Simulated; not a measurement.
# The cost of calculations on GeSiH6O

GeSiH6O (SMILES O[SiH2][GeH3]) has 9 atoms, and is taken here as neutral and with spin multiplicity 1. A run at the B3LYP/cc-pVTZ level (191 basis functions) needed 14 s, on 1 thread of an AMD EPYC 9R45 (Zen 5).

Neighbour distances include: Ge–Si 2.37 Å, Si–O 1.65 Å, Ge–H 1.54 Å, Si–H 1.49 Å. Single points, run with an electronic-structure code. Each run used 1 thread of an AMD EPYC 9R45 (Zen 5).
- PBE (def2-SVP, 94 functions; also forces): 3.3 s; energy −2444.37621 hartree, HOMO–LUMO gap 6.10 eV, dipole 1.47 D
- r²SCAN-D3(BJ)-ATM (cc-pVTZ-DK, 191 functions; also forces): 3.6 s; energy −2467.79116 hartree, HOMO–LUMO gap 6.52 eV, dipole 1.43 D
- HF (def2-SVP, 94 functions; also forces): 2.0 s; energy −2442.26977 hartree, HOMO–LUMO gap 14.15 eV, dipole 1.64 D
- B3LYP (cc-pVTZ, 191 functions; also forces): 14 s; energy −2445.51572 hartree, HOMO–LUMO gap 7.44 eV, dipole 1.44 D
- PBE0 (def2-SVP, 94 functions; also forces): 4.2 s; energy −2444.46975 hartree, HOMO–LUMO gap 8.15 eV, dipole 1.50 D
- BCCD(T) (pcseg-0, 56 functions; 15 frozen orbitals): 1.5 s; energy −2439.64931 hartree, correlation energy −0.28143 hartree

No ratio to PBE/def2-SVP is drawn for the higher levels, since the runs differ in settings.

The B3LYP/cc-pVTZ run was launched with `dft run molecule.yaml --threads 1 --pin off --max-ram 2610MiB --events-out events.jsonl --progress --plain --runs-dir runs`.

Each time is the wall time of a single run on a host shared with other jobs, which makes it rough. The times of the program are those of a development build of December 2026. Unless noted, its times include a search for a lower state from other starts. Results belong to these settings; their convergence is not shown here.
